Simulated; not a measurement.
# Mg2O: results and run times by method

Mg2O has 3 atoms, and is taken here with a charge of +1 and with spin multiplicity 2. A run at the PBE0-D4/def2-TZVP level (95 basis functions) needed 1.4 s, on 2 threads of an AMD EPYC 7R13 (Zen 3). Every run below took under ten seconds.

Neighbour distances: Mg–O 1.81 Å. Single points, run with an electronic-structure code. Settings: def2-TZVP (95 functions); unrestricted. Each one ran with 2 threads of an AMD EPYC 7R13 (Zen 3).

| Method | Energy (hartree) | Wall time | Notes |
| --- | --- | --- | --- |
| PBE-D4 | −474.88821 | 1.1 s | no search from other starts; started from an earlier run |
| r²SCAN-D4 | −475.12157 | 2.2 s | no search from other starts; started from an earlier run |
| PBE0-D4 | −474.91224 | 1.4 s |  |

No ratio to PBE-D4 is drawn for r²SCAN-D4 or PBE0-D4, because of different settings or a start from an earlier run.

The PBE0-D4 run was launched with `dft run in.yaml --threads 2 --pin off --events-out ev --progress --plain --max-ram 22528MiB --backend cpu`.

Each time is the wall time of a single run on a host shared with other jobs, which makes it rough. The times of the program are those of a development build of December 2026. Unless noted, its times include a search for a lower state from other starts. The results hold for the settings shown, and need not be converged.
